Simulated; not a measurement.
# How long does CCSD(T) take for H2Se3?

H2Se3 has 5 atoms, and is taken here as neutral and with spin multiplicity 1. A run at the CCSD(T)/def2-TZVPP level (172 basis functions) needed 75 s, on 4 threads of an Arm Neoverse V1, building on an earlier run. Every run below took under five minutes.

Neighbour distances: Se–Se 2.33 Å, Se–H 1.48 Å. Single points, computed with an electronic-structure code. Settings: no search from other starts. Each run used 4 threads of an Arm Neoverse V1.

| Method | Basis | Energy (hartree) | Correlation energy (hartree) | HOMO–LUMO gap (eV) | Dipole (D) | Wall time | Notes |
| --- | --- | --- | --- | --- | --- | --- | --- |
| LDA | def2-TZVP (156 functions) | −7195.62653 | – | 3.05 | – | 1.1 s | started from an earlier run |
| PBE-D4 | def2-TZVP (156 functions) | −7204.82316 | – | 3.14 | – | 1.9 s | started from an earlier run |
| B97M-V | def2-TZVP (156 functions) | −7204.57547 | – | 3.72 | – | 7.5 s | started from an earlier run |
| r²SCAN | pcseg-2 (157 functions) | −7205.97633 | – | – | 0.43 | 4.0 s | also forces |
| HF | def2-TZVP (156 functions) | −7200.71979 | – | 10.92 | – | 2.5 s | started from an earlier run |
| B3LYP-D4 | def2-TZVP (156 functions) | −7206.01091 | – | 4.59 | – | 3.6 s | started from an earlier run |
| CAM-B3LYP-D4 | def2-TZVP (156 functions) | −7206.26358 | – | 7.32 | – | 4.2 s | started from an earlier run |
| PBE0-D4 | def2-TZVP (156 functions) | −7205.04749 | – | 5.06 | – | 3.6 s | started from an earlier run |
| B2PLYP | def2-TZVP (156 functions) | −7204.75169 | – | – | – | 5.0 s | 27 frozen orbitals; started from an earlier run |
| MP2 | def2-TZVP (156 functions) | −7201.52752 | −0.80772 | – | – | 3.4 s | 27 frozen orbitals; started from an earlier run |
| RPA@PBE | def2-TZVP (156 functions) | −7201.88263 | −1.22355 | – | – | 3.2 s | 27 frozen orbitals; started from an earlier run |
| CCSD(T) | def2-TZVPP (172 functions) | −7201.58598 | −0.86536 | – | – | 75 s | 27 frozen orbitals; started from an earlier run |

No ratio to PBE-D4/def2-TZVP is drawn for the higher levels, because of different settings or a start from an earlier run.

The CCSD(T)/def2-TZVPP run was launched with `dft run in.yaml --threads 4 --pin off --events-out ev --progress --plain --max-ram 3916MiB`.

Each time is the wall time of a single run on a shared host, where other jobs can slow it. The times of the program are those of a development build of December 2026. The results hold for the settings shown, and need not be converged.
